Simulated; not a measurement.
# The cost of calculations on Zn7Se6I2

Zn7Se6I2 has 15 atoms, and is taken here as neutral and with spin multiplicity 1. A run at the RPA@PBE/def2-SVP level (461 basis functions) took 25 s, on one NVIDIA H100 GPU and 2 threads of an AMD EPYC 7R13 (Zen 3), building on an earlier run. Every run below took under a minute.

Neighbour distances: Zn–I 2.65 to 2.79 Å, Se–Se 2.35 to 2.43 Å, Zn–Se 2.37 to 3.02 Å, Zn–Zn 2.37 to 2.92 Å. Single points, computed with an electronic-structure code. Settings: no search from other starts. Each run used one NVIDIA H100 GPU and 2 threads of an AMD EPYC 7R13 (Zen 3).
- PBE-D4 (def2-SVP, 461 functions; density fitting; core potential; started from an earlier run; also forces): 25 s; energy −27453.46727 hartree, HOMO–LUMO gap 1.11 eV, dipole 2.12 D
- r²SCAN-D4 (def2-SVP, 461 functions; density fitting; core potential; started from an earlier run): 23 s; energy −27457.64579 hartree, HOMO–LUMO gap 1.23 eV
- HF (STO-3G, 288 functions): 25 s; energy −40244.00642 hartree, HOMO–LUMO gap 5.09 eV
- PBE0-D4 (def2-SVP, 461 functions; density fitting; core potential; started from an earlier run): 30 s; energy −27454.14360 hartree, HOMO–LUMO gap 2.38 eV
- MP2 (def2-SVP, 461 functions; 125 frozen orbitals; core potential; started from an earlier run): 23 s; energy −27437.73075 hartree, correlation energy −3.82404 hartree
- RPA@PBE (def2-SVP, 461 functions; 125 frozen orbitals; core potential; started from an earlier run): 25 s; energy −27438.68343 hartree, correlation energy −5.06008 hartree

No ratio to PBE-D4/def2-SVP is drawn for the higher levels, since the runs differ in settings. A busy host probably lengthened several of these runs.

The RPA@PBE/def2-SVP run was launched with `dft run in.yaml --threads 2 --pin off --events-out ev --progress --plain --max-ram 32768MiB --backend cuda --devices 0, --max-vram 18GiB`.

Times are wall-clock times, each measured once on a shared host, where other jobs can slow it. Other jobs may have used the GPU too. The program was a development build of December 2026, and later builds may differ in speed. The results hold for the settings shown, and need not be converged.
